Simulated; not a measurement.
# How long does CCSD(T) take for CH5NOS?

CH5NOS (SMILES NC=O.S) has 9 atoms, and is taken here as neutral and with spin multiplicity 1. A run at the CCSD(T)/def2-TZVPPD level (250 basis functions) needed 2.9 min, on 4 threads of an Arm Neoverse N1. Every run below took under five minutes.

Neighbour distances include: C–O 1.21 Å, C–N 1.34 Å, S–H 1.34 to 1.35 Å, N–H 1.00 to 1.01 Å. No bond of normal length joins H2S and CH3NO, which come within 2.06 Å. Single points, computed with an electronic-structure code. Each run used 4 threads of an Arm Neoverse N1.

| Method | Basis | Energy (hartree) | Correlation energy (hartree) | HOMO–LUMO gap (eV) | Wall time | Notes |
| --- | --- | --- | --- | --- | --- | --- |
| BLYP-D4 | def2-TZVPPD (250 functions) | −569.34765 | – | – | 3.3 s |  |
| PBE-D4 | def2-TZVPPD (250 functions) | −569.02044 | – | – | 2.7 s |  |
| B97M-V | def2-TZVPPD (250 functions) | −569.24731 | – | – | 13 s |  |
| r²SCAN-D4 | def2-TZVPPD (250 functions) | −569.26327 | – | – | 5.5 s |  |
| HF | STO-3G (29 functions) | −560.99669 | – | – | 0.15 s |  |
| HSE06-D4 | def2-TZVPPD (250 functions) | −569.03729 | – | – | 4.0 s |  |
| PBE0-D4 | def2-TZVPPD (250 functions) | −569.05355 | – | 6.99 | 3.9 s |  |
| ωB97M-V | def2-TZVPPD (250 functions) | −569.29200 | – | – | 12 s |  |
| B2PLYP | def2-TZVPPD (250 functions) | −569.12914 | – | – | 8.0 s | 8 frozen orbitals |
| MP2 | def2-QZVPPD (436 functions) | −568.59887 | −0.85942 | – | 24 s | 8 frozen orbitals |
| CCSD(T) | def2-TZVPPD (250 functions) | −568.59217 | −0.87084 | – | 2.9 min | 8 frozen orbitals |

On like hardware and at like settings, ωB97M-V/def2-TZVPPD took about 4.3 times as long as PBE-D4/def2-TZVPPD, B2PLYP/def2-TZVPPD about 3.0 times and CCSD(T)/def2-TZVPPD about 65 times. No ratio to PBE-D4/def2-TZVPPD is drawn for MP2/def2-QZVPPD, since the runs differ in settings.

The CCSD(T)/def2-TZVPPD run was launched with `dft run in.yaml --threads 4 --pin off --events-out ev --progress --plain --max-ram 9574MiB`.

Each time is the wall time of a single run on a shared host, where other jobs can slow it. The times of the program are those of a development build of December 2026. Unless noted, its times include a search for a lower state from other starts. Results belong to these settings; their convergence is not shown here.
